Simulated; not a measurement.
How long does r²SCAN take for IrP2?

The system is a crystal of composition IrP2. A run at the r²SCAN level (3 atoms, 12×12×8 k mesh) took 9.3 s, on 2 threads of an Arm Neoverse V2. Every run below took under ten minutes.

Cell: 3 atoms, space group P-3m1, edges of 3.314, 3.314 and 4.746 Å, angles of 90°, 90° and 120°, 15.05 Å³ per atom. Single points with forces, stress and populations, computed with an electronic-structure code. Settings: a 12×12×8 k mesh; no spin polarisation. Hardware for each run: 2 threads of an Arm Neoverse V2.

Method  Basis        Gap (eV)  Pressure (GPa)  Largest force (eV/Å)  Wall time  Notes
LDA     PAW, 420 eV  none      −8.3            0.377                 3.6 s
PBEsol  PAW, 420 eV  none      −5.7            0.174                 3.3 s
r²SCAN  PAW, 500 eV  none      −2.4            0.230                 9.3 s      also fields on a grid

No ratio to LDA is drawn for r²SCAN, since the runs differ in settings.

Starting cell: 6 atoms, space group P-3m1, edges of 3.155, 3.155 and 10.667 Å, angles of 90°, 90° and 120°, 15.33 Å³ per atom. Relaxation of cell and atoms, run with an electronic-structure code. Settings: plane waves to 500 eV with PAW (an earlier set); a 12×12×2 k mesh; no spin polarisation. r²SCAN+rVV10 took 7.2 min on 2 threads of an Intel Xeon at 2.5 GHz (Skylake/Cascade Lake). Result: relaxed volume 16.37 Å³/atom, no gap.

The r²SCAN run was launched with:
    dft run input.yaml --threads 2 --pin off --max-ram 2662MiB --backend cpu --events-out ev --progress --plain --runs-dir out

Each time is the wall time of a single run on a shared host, where other jobs can slow it. The times of the program are those of a development build of December 2026. Results belong to these settings; their convergence is not shown here.
